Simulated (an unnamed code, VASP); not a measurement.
# The cost of calculations on NbAgN2

The system is a crystal of composition NbAgN2. A relaxation of cell and atoms at the r²SCAN+rVV10 level (4 atoms, 8×8×8 k mesh) took 99 s in the unnamed code, on 2 threads of an Intel Xeon at 2.5 GHz (Skylake/Cascade Lake).

Starting cell: 4 atoms, space group R-3m, edges of 6.485 Å, angles of 27.9°, 13.14 Å³ per atom. Relaxation of cell and atoms, run with the unnamed code. Settings: plane waves to 500 eV with PAW; an 8×8×8 k mesh; no spin polarisation. r²SCAN+rVV10 took 99 s on 2 threads of an Intel Xeon at 2.5 GHz (Skylake/Cascade Lake). Result: relaxed volume 13.33 Å³/atom, gap 1.03 eV.

Starting cell: 4 atoms, space group R-3m, edges of 5.737 Å, angles of 33.1°, 12.56 Å³ per atom. Relaxation of cell and atoms, computed with VASP 6.6.1. Settings: plane waves to 600 eV with PAW (Ag, N, Nb_sv); an 8×8×8 k mesh; no spin polarisation; PBEsol with 1 MPI rank on an AMD EPYC (Zen 5). Result: relaxed volume 12.21 Å³/atom, gap 0.78 eV.

The r²SCAN+rVV10 run was launched with `dft run input.yaml --threads 2 --pin off --max-ram 2211MiB --backend cpu --events-out ev --progress --plain --runs-dir out`.

Times are wall-clock times, each measured once on a shared host, where other jobs can slow it. The times of the unnamed code are those of a development build of December 2026. Gaps are read on the k mesh, which can miss the band edges. Results belong to these settings; their convergence is not shown here.
